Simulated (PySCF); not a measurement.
[The picture that belongs here is missing.]

The picture shows: Cl$_{2}$O$_{2}$V (SMILES [O]=[V-](=[O])([Cl])[Cl]) (charge −1). The HOMO on the plane of atoms O2, V1 and Cl5 (values in Å⁻³ᐟ²; the overall sign is arbitrary).

Geometry: PBE0-D3(BJ)/def2-SVP.

Theory: PBE0/def2-SVP (PySCF).

```xyz
5

V     0.1111   -0.0009    0.0893
O     0.1122   -0.0286    1.6646
O     1.6078    0.0084   -0.3960
Cl   -0.9207    1.8616   -0.6456
Cl   -0.9103   -1.8404   -0.7123
```

What is the character of this orbital?

It lies mainly on O2 (40 %), O3 (40 %), Cl4 (10 %), Cl5 (10 %) and V1 (5 %); largely a combination of lone pairs on O2, O3, Cl4 and Cl5. Its energy is −3.32 eV.

Time and hardware: the PBE0/pcSseg-1 V:pcSseg-2 NMR shielding run behind this (5 atoms in its input) needed 17 s on one thread (processor not recorded).
